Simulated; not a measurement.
# C15H7N5S5 at 2 levels of theory: results, times and hardware

C15H7N5S5 has 32 atoms, and is taken here with a charge of +1 and with spin multiplicity 2. A run at the PBE0-D4/def2-TZVP level (847 basis functions) needed 8.0 s, on one NVIDIA H100 GPU and 2 threads of an AMD EPYC 7R13 (Zen 3).

Neighbour distances: C–S 1.72 to 1.76 Å, C–N 1.30 to 1.36 Å, C–C 1.38 to 1.44 Å, C–H 1.09 Å. Single points, run with an electronic-structure code. Settings: def2-TZVP (847 functions); unrestricted; no search from other starts; density fitting. Each run used one NVIDIA H100 GPU and 2 threads of an AMD EPYC 7R13 (Zen 3).
- PBE-D4 (started from an earlier run): 5.5 s; energy −2838.88339 hartree
- PBE0-D4: 8.0 s; energy −2839.02308 hartree

No ratio is drawn from the two times, since the runs differ in settings.

The PBE0-D4 run was launched with `dft run in.yaml --threads 2 --pin off --events-out ev --progress --plain --max-ram 22528MiB --backend cuda --devices 0, --max-vram 18GiB`.

Times are wall-clock times, each measured once on a shared host, where other jobs can slow it. Other jobs may have used the GPU too. The times of the program are those of a development build of December 2026. Results belong to these settings; their convergence is not shown here.
